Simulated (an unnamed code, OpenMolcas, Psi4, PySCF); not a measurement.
# C2H4Cl2: results and run times by method

C2H4Cl2 (SMILES ClCCCl) has 8 atoms, and is taken here as neutral and with spin multiplicity 1. A run at the CCSD(T)/def2-TZVPP level (202 basis functions) finished in 16 s in the unnamed code, on 4 threads of an Arm Neoverse V1.

Neighbour distances: C–Cl 1.78 Å, C–C 1.50 Å, C–H 1.09 Å. Single points, run with the unnamed code. Each one ran with 4 threads of an Arm Neoverse V1.

| Method | Basis | Energy (hartree) | Correlation energy (hartree) | HOMO–LUMO gap (eV) | Dipole (D) | Wall time | Notes |
| --- | --- | --- | --- | --- | --- | --- | --- |
| BLYP-D4 | def2-TZVPP (202 functions) | −999.04030 | – | 6.32 | – | 1.3 s |  |
| revPBE-D4 | def2-TZVPP (202 functions) | −998.90683 | – | 6.42 | – | 1.2 s |  |
| B97M-V | def2-TZVPP (202 functions) | −998.84064 | – | 7.13 | – | 6.0 s |  |
| r²SCAN-D4 | def2-TZVPP (202 functions) | −998.96937 | – | 7.03 | 2.70 | 3.1 s | also forces |
| HSE06-D4 | def2-TZVPP (202 functions) | −998.66525 | – | 8.10 | – | 2.1 s |  |
| PBE0-D4 | def2-TZVPP (202 functions) | −998.68593 | – | 8.89 | – | 1.9 s |  |
| r²SCANh-D4 | def2-TZVPP (202 functions) | −998.96410 | – | 7.95 | – | 3.5 s |  |
| B2PLYP | def2-TZVPP (202 functions) | −998.74327 | – | – | – | 3.2 s | 12 frozen orbitals |
| MP2 | def2-QZVPP (374 functions) | −997.93642 | −0.78836 | – | – | 11 s | 12 frozen orbitals |
| RPA@PBE | def2-TZVPP (202 functions) | −998.27930 | −1.20316 | – | – | 2.8 s | 12 frozen orbitals |
| CCSD(T) | def2-TZVPP (202 functions) | −997.92844 | −0.80961 | – | – | 16 s | 12 frozen orbitals |

On like hardware and at like settings, B2PLYP/def2-TZVPP took about 2.5 times as long as BLYP-D4/def2-TZVPP, RPA@PBE/def2-TZVPP about 2.2 times and CCSD(T)/def2-TZVPP about 12 times. No ratio to BLYP-D4/def2-TZVPP is drawn for r²SCAN-D4/def2-TZVPP or MP2/def2-QZVPP, since the runs differ in settings.

Neighbour distances: C–Cl 1.78 Å, C–C 1.50 Å, C–H 1.09 Å. Single points, run with Psi4 1.11. Settings: 6-31G* (72 functions). Hardware for each run: 1 thread of an Intel Xeon at 2.5 GHz (Skylake/Cascade Lake).

| Method | Energy (hartree) | Correlation energy (hartree) | HOMO–LUMO gap (eV) | Dipole (D) | Notes |
| --- | --- | --- | --- | --- | --- |
| SVWN5 | −995.25917 | – | 6.40 | 2.83 |  |
| TPSS | −999.03434 | – | 6.85 | 2.86 |  |
| HF | −997.02361 | – | 16.66 | 3.12 | also forces |
| ωB97M-V | −998.89083 | – | 13.62 | 2.86 |  |
| B2PLYP | −998.57805 | – | – | – | 12 frozen orbitals; density fitting for correlation |
| MP2 | −997.53877 | −0.51516 | – | – | 12 frozen orbitals |
| MP3 | −997.58001 | −0.55640 | – | – | 12 frozen orbitals |
| CCSD(T) | −997.60142 | −0.57781 | – | – | 12 frozen orbitals |

MP2 gives 89 % of the correlation energy of CCSD(T).

The geometry is the same as just above. Single points, run with PySCF 2.14.0. Settings: 6-31G* (72 functions).

| Method | Energy (hartree) | Correlation energy (hartree) | HOMO–LUMO gap (eV) | Dipole (D) | Hardware | Notes |
| --- | --- | --- | --- | --- | --- | --- |
| PBE | −998.48815 | – | 6.51 | 2.79 | 1 thread, Arm Neoverse V2 |  |
| r²SCAN | −998.86730 | – | 7.12 | 2.93 | 1 thread, Arm Neoverse V2 |  |
| B3LYP | −999.00718 | – | 8.55 | 2.84 | 1 thread, Arm Neoverse V2 |  |
| B2PLYP | −998.57805 | – | – | – | 1 thread, Arm Neoverse V2 | 12 frozen orbitals |
| MP2 | −997.53877 | −0.51516 | – | – | 1 thread, Arm Neoverse V1 | 12 frozen orbitals |
| CCSD(T) | −997.60142 | −0.57781 | – | – | 1 thread, Arm Neoverse V2 | 12 frozen orbitals |

MP2 gives 89 % of the correlation energy of CCSD(T).

The geometry is the same as just above. Single points, run with OpenMolcas 26.06. Settings: 6-31G* (72 functions). Each run used 1 thread of an Arm Neoverse V2.

| Method | Energy (hartree) | Correlation energy (hartree) | HOMO–LUMO gap (eV) | Dipole (D) | Notes |
| --- | --- | --- | --- | --- | --- |
| PBE | −998.48815 | – | 6.51 | 2.79 | also forces |
| r²SCAN | −998.86732 | – | 7.12 | 2.93 | also forces |
| HF | −997.02361 | – | 16.66 | 3.12 | also forces |
| PBE0 | −998.58192 | – | 9.09 | 2.90 | also forces |
| B2PLYP | −998.57805 | – | – | – | 12 frozen orbitals |
| MP2 | −997.53877 | −0.51516 | – | – | 12 frozen orbitals |
| CCSD(T) | −997.60142 | −0.57781 | – | – | 12 frozen orbitals |

MP2 gives 89 % of the correlation energy of CCSD(T).

The CCSD(T)/def2-TZVPP run was launched with `dft run in.yaml --threads 4 --pin off --events-out ev --progress --plain --max-ram 10444MiB`.

Each time is the wall time of a single run on a host shared with other jobs, which makes it rough. The unnamed code was a development build of December 2026, and later builds may differ in speed. Unless noted, its times include a search for a lower state from other starts. Results belong to these settings; their convergence is not shown here.
